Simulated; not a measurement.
# How long does CCSD(T) take for Si2HOCl?

Si2HOCl (SMILES O[Si](=[Si])Cl) has 5 atoms, and is taken here as neutral and with spin multiplicity 3, which need not be its ground state. A run at the CCSD(T)/def2-TZVP level (148 basis functions) needed 34 s, on 1 thread of an AMD EPYC 9R45 (Zen 5). Every run below took under a minute.

Neighbour distances: Si–Cl 2.17 Å, Si–Si 2.20 Å, Si–O 1.63 Å, O–H 0.96 Å. Single points, computed with an electronic-structure code. Settings: unrestricted. Each run used 1 thread of an AMD EPYC 9R45 (Zen 5).

| Method | Basis | Energy (hartree) | Wall time | Notes |
| --- | --- | --- | --- | --- |
| r²SCAN-D4 | def2-SVP (73 functions) | −1114.49821 | 1.2 s | no search from other starts |
| HF | STO-3G (33 functions) | −1100.14464 | 0.20 s |  |

No ratio is drawn from the two times, since the runs differ in settings.

Another geometry was used too. Neighbour distances: Si–Cl 2.09 Å, Si–Si 2.28 Å, Si–O 1.65 Å, O–H 0.97 Å. Single point, run with an electronic-structure code. Settings: def2-TZVP (148 functions); unrestricted. CCSD(T) (16 frozen orbitals) took 34 s on 1 thread of an AMD EPYC 9R45 (Zen 5). Result: energy −1113.55894 hartree, correlation energy −0.66338 hartree.

The CCSD(T)/def2-TZVP run was launched with `dft run input.yaml --threads 1 --pin off --max-ram 2610MiB --events-out events.jsonl --progress --plain --runs-dir runs`.

Times are wall-clock times, each measured once on a host shared with other jobs, which makes it rough. The times of the program are those of a development build of December 2026. Unless noted, its times include a search for a lower state from other starts. The results hold for the settings shown, and need not be converged.
